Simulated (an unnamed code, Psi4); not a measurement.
What CCSD(T) cost for SnICl3

SnICl3 (SMILES [Cl][Sn]([Cl])([Cl])[I]) has 5 atoms, and is taken here as neutral and with spin multiplicity 1. A run at the CCSD(T)/def2-TZVPP level (226 basis functions) finished in 81 s in the unnamed code, on 4 threads of an Arm Neoverse V1.

Neighbour distances: Sn–I 2.64 Å, Sn–Cl 2.30 Å. Single points, computed with the unnamed code. Settings: core potential. Each one ran with 4 threads of an Arm Neoverse V1.

Method      Basis                       Energy (hartree)  Correlation energy (hartree)  HOMO–LUMO gap (eV)  Dipole (D)  Wall time  Notes
LDA         def2-TZVPP (226 functions)  −1887.63813       –                             3.09                –           1.4 s
BLYP-D4     def2-TZVPP (226 functions)  −1892.73844       –                             3.11                –           2.4 s
B97M-V      def2-TZVPP (226 functions)  −1892.47086       –                             3.85                –           10 s
r²SCAN-D4   def2-TZVPP (226 functions)  −1892.95241       –                             3.68                1.40        6.5 s      also forces
HSE06-D4    def2-TZVPP (226 functions)  −1892.39030       –                             4.46                –           4.8 s
PBE0-D4     def2-TZVPP (226 functions)  −1892.41620       –                             5.22                –           4.4 s
r²SCANh-D4  def2-TZVPP (226 functions)  −1892.92654       –                             4.40                –           8.0 s
B2PLYP      def2-TZVPP (226 functions)  −1892.07551       –                             –                   –           7.5 s      23 frozen orbitals
MP2         def2-QZVPP (374 functions)  −1890.59967       −1.80984                      –                   –           16 s       23 frozen orbitals
RPA@PBE     def2-TZVPP (226 functions)  −1890.61824       −1.94158                      –                   –           7.0 s      23 frozen orbitals
CCSD(T)     def2-TZVPP (226 functions)  −1890.16130       −1.41438                      –                   –           81 s       23 frozen orbitals

With matching settings and hardware, B2PLYP/def2-TZVPP took about 5.6 times as long as LDA/def2-TZVPP, RPA@PBE/def2-TZVPP about 5.2 times and CCSD(T)/def2-TZVPP about 60 times. No ratio to LDA/def2-TZVPP is drawn for r²SCAN-D4/def2-TZVPP or MP2/def2-QZVPP, since the runs differ in settings.

Another geometry was used too. Neighbour distances: Sn–I 2.63 Å, Sn–Cl 2.30 Å. Single points, computed with Psi4 1.11. Settings: density fitting; core potential. Hardware for each run: 2 threads of an Intel Xeon Platinum 8259CL (Cascade Lake).

Method     Basis                       Energy (hartree)  Correlation energy (hartree)  HOMO–LUMO gap (eV)  Dipole (D)  Notes
PBE-D4     def2-TZVPP (226 functions)  −1892.27204       –                             3.23                1.38
r²SCAN-D4  def2-TZVPP (226 functions)  −1892.95215       –                             3.68                1.40
B3LYP-D4   def2-TZVPP (226 functions)  −1893.06031       –                             4.69                1.44
MP2        def2-QZVPP (374 functions)  −1890.59900       −1.80940                      –                   –           23 frozen orbitals; density fitting for correlation

No ratio to PBE-D4/def2-TZVPP is drawn for r²SCAN-D4/def2-TZVPP, B3LYP-D4/def2-TZVPP or MP2/def2-QZVPP, since the runs differ in settings.

The CCSD(T)/def2-TZVPP run was launched with:
    dft run in.yaml --threads 4 --pin off --events-out ev --progress --plain --max-ram 10444MiB

Each time is the wall time of a single run on a shared host, where other jobs can slow it. The unnamed code was a development build of December 2026, and later builds may differ in speed. Unless noted, its times include a search for a lower state from other starts. Results belong to these settings; their convergence is not shown here.
